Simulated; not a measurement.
The cost of calculations on CH5GeSi

CH5GeSi (SMILES [CH2]1[SiH3]->[Ge]1) has 8 atoms, and is taken here as neutral and with spin multiplicity 2. A run at the CCSD(T)/def2-SVP level (89 basis functions) took 12 s, on 2 threads of an Arm Neoverse V1. Every run below took under a minute.

Neighbour distances include: Ge–Si 2.65 Å, Ge–C 2.05 Å, Si–C 1.84 Å, Si–H 1.49 to 1.58 Å. Single points, run with an electronic-structure code. Settings: unrestricted. Each run used 2 threads of an Arm Neoverse V1.

Method   Basis                       Energy (hartree)  Correlation energy (hartree)  Dipole (D)  Wall time  Notes
PBE0     def2-TZVPD (179 functions)  −2407.14412       –                             1.31        9.0 s      also forces
MP2      def2-TZVPP (191 functions)  −2405.57986       −0.52507                      –           5.4 s      15 frozen orbitals
CCSD(T)  def2-SVP (89 functions)     −2405.14018       −0.49909                      –           12 s       15 frozen orbitals

No ratio to PBE0/def2-TZVPD is drawn for MP2/def2-TZVPP or CCSD(T)/def2-SVP, since the runs differ in settings.

The CCSD(T)/def2-SVP run was launched with:
    dft run input.yaml --threads 2 --pin off --max-ram 4350MiB --events-out events.jsonl --progress --plain --runs-dir runs

Each time is the wall time of a single run on a host shared with other jobs, which makes it rough. The times of the program are those of a development build of December 2026. Unless noted, its times include a search for a lower state from other starts. The results hold for the settings shown, and need not be converged.
